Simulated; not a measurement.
# The cost of calculations on C4H4MnO10

C4H4MnO10 has 19 atoms, and is taken here with a charge of −1 and with spin multiplicity 5, which need not be its ground state. A run at the RPA@PBE/def2-TZVP level (503 basis functions) took 7.0 s, on one NVIDIA H100 GPU and 2 threads of an AMD EPYC 7R13 (Zen 3), building on an earlier run. Every run below took under ten seconds.

Neighbour distances: Mn–O 1.92 to 2.40 Å, C–O 1.22 to 1.33 Å, C–C 1.57 Å, O–H 0.98 Å. Single points, run with an electronic-structure code. Settings: unrestricted; no search from other starts. Hardware for each run: one NVIDIA H100 GPU and 2 threads of an AMD EPYC 7R13 (Zen 3).

| Method | Basis | Energy (hartree) | Correlation energy (hartree) | Wall time | Notes |
| --- | --- | --- | --- | --- | --- |
| PBE-D4 | def2-TZVP (503 functions) | −2057.65867 | – | 7.0 s | density fitting; started from an earlier run; also forces |
| r²SCAN-D4 | def2-TZVP (503 functions) | −2058.36569 | – | 6.0 s | density fitting; started from an earlier run |
| HF | STO-3G (92 functions) | −2028.18666 | – | 1.5 s |  |
| PBE0-D4 | def2-TZVP (503 functions) | −2057.61604 | – | 7.5 s | density fitting; started from an earlier run |
| ωB97M-V | def2-TZVP (503 functions) | −2058.47985 | – | 9.5 s | density fitting; started from an earlier run |
| MP2 | def2-TZVP (503 functions) | −2056.24149 | −3.36817 | 5.0 s | 19 frozen orbitals; started from an earlier run |
| RPA@PBE | def2-TZVP (503 functions) | −2057.68748 | −5.13092 | 7.0 s | 19 frozen orbitals; started from an earlier run |

No ratio to PBE-D4/def2-TZVP is drawn for the higher levels, since the runs differ in settings. ⟨S²⟩ of the unrestricted determinant reaches 6.88, against 6.00 for a pure spin state.

The RPA@PBE/def2-TZVP run was launched with `dft run in.yaml --threads 2 --pin off --events-out ev --progress --plain --max-ram 22528MiB --backend cuda --devices 0, --max-vram 18GiB`.

Each time is the wall time of a single run on a host shared with other jobs, which makes it rough. Other jobs may have used the GPU too. The times of the program are those of a development build of December 2026. The results hold for the settings shown, and need not be converged.
